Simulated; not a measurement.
# How long does PBE0 take for C7H9Cl3Ti?

C7H9Cl3Ti has 20 atoms, and is taken here with a charge of +1 and with spin multiplicity 2. A run at the PBE0-D4/def2-TZVP level (427 basis functions) took 92 s, on 4 threads of an Arm Neoverse V2.

Neighbour distances: Ti–Cl 2.21 Å, Ti–C 2.33 to 2.34 Å, C–C 1.41 to 1.53 Å, C–H 1.09 to 1.10 Å. Single points, run with an electronic-structure code. Settings: def2-TZVP (427 functions); unrestricted; no search from other starts. Each one ran with 4 threads of an Arm Neoverse V2.
- PBE-D4 (started from an earlier run): 30 s; energy −2501.17644 hartree
- PBE0-D4: 92 s; energy −2501.31073 hartree
- r²SCANh-D4 (started from an earlier run): 2.1 min; energy −2501.98895 hartree

No ratio to PBE-D4 is drawn for PBE0-D4 or r²SCANh-D4, because of different settings or a start from an earlier run.

The PBE0-D4 run was launched with `dft run in.yaml --threads 4 --pin off --events-out ev --progress --plain --max-ram 6963MiB`.

Each time is the wall time of a single run on a host shared with other jobs, which makes it rough. The times of the program are those of a development build of December 2026. The results hold for the settings shown, and need not be converged.
